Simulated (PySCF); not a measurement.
# C3H6ClFO at 2 levels of theory: results, times and hardware

C3H6ClFO (SMILES COCC(F)Cl) has 12 atoms, and is taken here as neutral and with spin multiplicity 1. An NMR calculation at the PBE0/pcSseg-1 level (139 basis functions) needed 12 s in PySCF, on 1 thread of an Arm Neoverse V2. Every run below took under a minute.

Neighbour distances include: C–Cl 1.78 Å, C–F 1.35 Å, C–O 1.39 Å, C–C 1.51 Å. NMR calculations, run with PySCF 2.14.0 (with in-house routines). Settings: density fitting. Each run used 1 thread of an Arm Neoverse V2.

| Method | Basis | Mean C shielding (ppm) | Mean H shielding (ppm) | HOMO–LUMO gap (eV) | Wall time | Notes |
| --- | --- | --- | --- | --- | --- | --- |
| KT3 | pcSseg-2 (307 functions) | 97.8 | 27.44 | 5.89 | 50 s |  |
| PBE0 | pcSseg-1 (139 functions) | 103.4 | 27.52 | 8.64 | 12 s | also field gradients |

No ratio is drawn from the two times, since the runs differ in settings.

Each time is the wall time of a single run on a host shared with other jobs, which makes it rough. The results hold for the settings shown, and need not be converged.
